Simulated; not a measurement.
# Timings for AlH5SeO2: PBE, CCSD(T) and more

AlH5SeO2 has 9 atoms, and is taken here as neutral and with spin multiplicity 1. A run at the CCSD(T)/def2-TZVPP level (222 basis functions) needed 91 s, on 4 threads of an Arm Neoverse V2. Every run below took under five minutes.

Neighbour distances include: Al–Se 2.72 Å, Al–O 1.71 Å, Se–H 1.47 Å, Al–H 1.58 Å. The geometry need not be a minimum. Single points, computed with an electronic-structure code. Each one ran with 4 threads of an Arm Neoverse V2.

| Method | Basis | Energy (hartree) | Correlation energy (hartree) | HOMO–LUMO gap (eV) | Wall time | Notes |
| --- | --- | --- | --- | --- | --- | --- |
| BLYP-D4 | def2-TZVPP (222 functions) | −2797.65606 | – | – | 1.4 s |  |
| PBE-D4 | def2-TZVPP (222 functions) | −2796.97248 | – | – | 1.4 s |  |
| B97M-V | def2-TZVPP (222 functions) | −2797.09189 | – | – | 7.0 s |  |
| r²SCAN-D4 | def2-TZVPP (222 functions) | −2797.52320 | – | – | 3.1 s |  |
| HF | STO-3G (42 functions) | −2763.19651 | – | – | 0.10 s |  |
| B3LYP-D4 | def2-TZVPP (222 functions) | −2797.70882 | – | – | 1.9 s |  |
| PBE0-D4 | def2-TZVPP (222 functions) | −2797.07358 | – | 7.07 | 2.2 s |  |
| ωB97M-V | def2-TZVPP (222 functions) | −2797.42808 | – | – | 6.5 s |  |
| B2PLYP | def2-TZVPP (222 functions) | −2797.04166 | – | – | 3.7 s | 16 frozen orbitals |
| MP2 | def2-QZVPP (423 functions) | −2795.87202 | −1.21374 | – | 13 s | 16 frozen orbitals |
| RPA@PBE | def2-TZVPP (222 functions) | −2795.89084 | −1.35302 | – | 3.6 s | 16 frozen orbitals |
| CCSD(T) | def2-TZVPP (222 functions) | −2795.51218 | −0.91681 | – | 91 s | 16 frozen orbitals |

At the same numerical settings on the same kind of machine, B2PLYP/def2-TZVPP took about 2.5 times as long as PBE-D4/def2-TZVPP, RPA@PBE/def2-TZVPP about 2.5 times and CCSD(T)/def2-TZVPP about 62 times. No ratio to PBE-D4/def2-TZVPP is drawn for MP2/def2-QZVPP, since the runs differ in settings.

The CCSD(T)/def2-TZVPP run was launched with `dft run in.yaml --threads 4 --pin off --events-out ev --progress --plain --max-ram 9574MiB`.

Times are wall-clock times, each measured once on a shared host, where other jobs can slow it. The times of the program are those of a development build of December 2026. Unless noted, its times include a search for a lower state from other starts. The results hold for the settings shown, and need not be converged.
